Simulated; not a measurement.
# GaH5SO3 at 2 levels of theory: results, times and hardware

GaH5SO3 has 10 atoms, and is taken here as neutral and with spin multiplicity 1. A geometry optimisation at the B3LYP/def2-SVP level (117 basis functions) needed 81 s, on 2 threads of an Intel Xeon Platinum 8259CL (Cascade Lake). Every run below took under five minutes.

Neighbour distances at the start: Ga–S 2.26 Å, Ga–O 1.78 Å, S–H 1.35 Å, O–H 0.97 Å. No bond of normal length joins GaH3SO2 and H2O, which come within 2.66 Å. Geometry optimisation, computed with an electronic-structure code. Settings: def2-SVP (117 functions). B3LYP took 81 s on 2 threads of an Intel Xeon Platinum 8259CL (Cascade Lake). Result: energy −2551.35837 hartree, dipole 1.82 D.

Neighbour distances at the start: Ga–S 2.26 Å, Ga–O 1.81 Å, S–H 1.37 Å, O–H 0.98 to 0.99 Å. No bond of normal length joins GaH3SO2 and H2O, which come within 2.60 Å. Geometry optimisation, computed with an electronic-structure code. Settings: def2-SVP (117 functions). revPBE-D4 took 27 s on 4 threads of an Arm Neoverse V2. Result: energy −2551.02356 hartree, dipole 2.17 D.

The B3LYP run was launched with `dft run input.yaml --threads 2 --pin off --max-ram 3072MiB --backend cpu --events-out ev --progress --plain --runs-dir out`.

Each time is the wall time of a single run on a shared host, where other jobs can slow it. The times of the program are those of a development build of December 2026. Unless noted, its times include a search for a lower state from other starts. The results hold for the settings shown, and need not be converged.
